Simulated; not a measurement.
# C4H7FS2 at 3 levels of theory: results, times and hardware

C4H7FS2 (SMILES CC1(F)CSCS1) has 14 atoms, and is taken here as neutral and with spin multiplicity 1. A run at the CCSD(T)/def2-SVP level (141 basis functions) took 7.2 s, on 4 threads of an AMD EPYC 9R45 (Zen 5). Every run below took under ten seconds.

Neighbour distances: C–S 1.82 to 1.84 Å, C–F 1.39 Å, C–C 1.52 to 1.53 Å, C–H 1.10 Å. Single points, computed with an electronic-structure code. Hardware for each run: 4 threads of an AMD EPYC 9R45 (Zen 5).
- MP2 (def2-TZVPP, 337 functions; 15 frozen orbitals): 3.3 s; energy −1051.44207 hartree, correlation energy −1.27746 hartree
- CCSD(T) (def2-SVP, 141 functions; 15 frozen orbitals): 7.2 s; energy −1050.69076 hartree, correlation energy −1.10440 hartree

No cost ratio is given, since the runs differ in settings.

Another geometry was used too. Neighbour distances: C–S 1.80 to 1.85 Å, C–F 1.38 Å, C–C 1.52 to 1.53 Å, C–H 1.09 Å. Single point, run with an electronic-structure code. Settings: def2-SVP (141 functions); no search from other starts. r²SCAN-D4 took 0.60 s on 4 threads of an AMD EPYC 9R45 (Zen 5). Result: energy −1052.23285 hartree.

The CCSD(T)/def2-SVP run was launched with `dft run input.yaml --threads 4 --pin off --max-ram 7830MiB --events-out events.jsonl --progress --plain --runs-dir runs`.

Times are wall-clock times, each measured once on a host shared with other jobs, which makes it rough. The times of the program are those of a development build of December 2026. Unless noted, its times include a search for a lower state from other starts. Results belong to these settings; their convergence is not shown here.
